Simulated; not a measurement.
MgAlHCl at 7 levels of theory: results, times and hardware

MgAlHCl (SMILES [AlH][Mg][Cl]) has 4 atoms, and is taken here as neutral and with spin multiplicity 2. A run at the CCSD(T)/def2-TZVPP level (130 basis functions) finished in 18 s, on 2 threads of an Intel Xeon 6975P-C (Granite Rapids). Every run below took under a minute.

Neighbour distances: Mg–Cl 2.20 Å, Mg–Al 2.72 Å, Al–H 1.61 Å. Single points, run with an electronic-structure code. Settings: def2-TZVPP (130 functions); unrestricted. Hardware for each run: 2 threads of an Intel Xeon 6975P-C (Granite Rapids).

Method     Energy (hartree)  Correlation energy (hartree)  Wall time  Notes
PBE-D4     −902.90730        –                             1.7 s
r²SCAN-D4  −903.27081        –                             3.8 s
B3LYP-D4   −903.42002        –                             2.1 s
PBE0-D4    −902.98667        –                             1.9 s
ωB97M-V    −903.29638        –                             6.5 s
CCSD(T)    −902.16596        −0.48928                      18 s       11 frozen orbitals

No ratio to PBE-D4 is drawn for the higher levels, because of different settings or searches for a lower state.

Neighbour distances at the start: Mg–Cl 2.17 Å, Mg–Al 2.67 Å, Al–H 1.61 Å. Geometry optimisations, run with an electronic-structure code. Settings: unrestricted.

Method   Basis                      Energy (hartree)  Dipole (D)  Wall time  Hardware
r²SCAN   def2-SVP (59 functions)    −902.96119        2.39        46 s       1 thread, Arm Neoverse V2
PBE0-D4  def2-TZVP (112 functions)  −902.98642        2.56        16 s       2 threads, Intel Xeon 6975P-C (Granite Rapids)

No cost ratio is given, since the runs differ in hardware and settings.

The CCSD(T)/def2-TZVPP run was launched with:
    dft run in.yaml --threads 2 --pin off --events-out ev --progress --plain --max-ram 4352MiB

Times are wall-clock times, each measured once on a host shared with other jobs, which makes it rough. The program was a development build of December 2026, and later builds may differ in speed. Unless noted, its times include a search for a lower state from other starts. Results belong to these settings; their convergence is not shown here.
